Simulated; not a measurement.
# How long does r²SCAN take for Sn2Si2H3F?

Sn2Si2H3F (SMILES [F][Sn-]=[Si]=[Si]=[Sn-2].[H+].[H+].[H+]) has 8 atoms, and is taken here as neutral and with spin multiplicity 1. A run at the r²SCAN-D4/def2-SVP level (117 basis functions) needed 6.3 s, on 2 threads of an Intel Xeon Platinum 8259CL (Cascade Lake). Every run below took under a minute.

Neighbour distances: Sn–Si 2.65 to 2.84 Å, Sn–F 2.16 Å, Si–Si 2.26 Å. No bond of normal length joins Sn2Si2F, H, H and H, which come within 2.19 Å. Single points, run with an electronic-structure code. Each run used 2 threads of an Intel Xeon Platinum 8259CL (Cascade Lake).

| Method | Basis | Energy (hartree) | HOMO–LUMO gap (eV) | Wall time | Notes |
| --- | --- | --- | --- | --- | --- |
| r²SCAN-D4 | def2-SVP (117 functions) | −1108.80901 | 0.01 | 6.3 s | no search from other starts; core potential |
| HF | STO-3G (80 functions) | −12597.01558 | – | 20 s |  |

No cost ratio is given, since the runs differ in settings.

The r²SCAN-D4/def2-SVP run was launched with `dft run input.yaml --threads 2 --pin off --max-ram 4350MiB --events-out events.jsonl --progress --plain --runs-dir runs`.

Each time is the wall time of a single run on a host shared with other jobs, which makes it rough. The program was a development build of December 2026, and later builds may differ in speed. Unless noted, its times include a search for a lower state from other starts. Results belong to these settings; their convergence is not shown here.
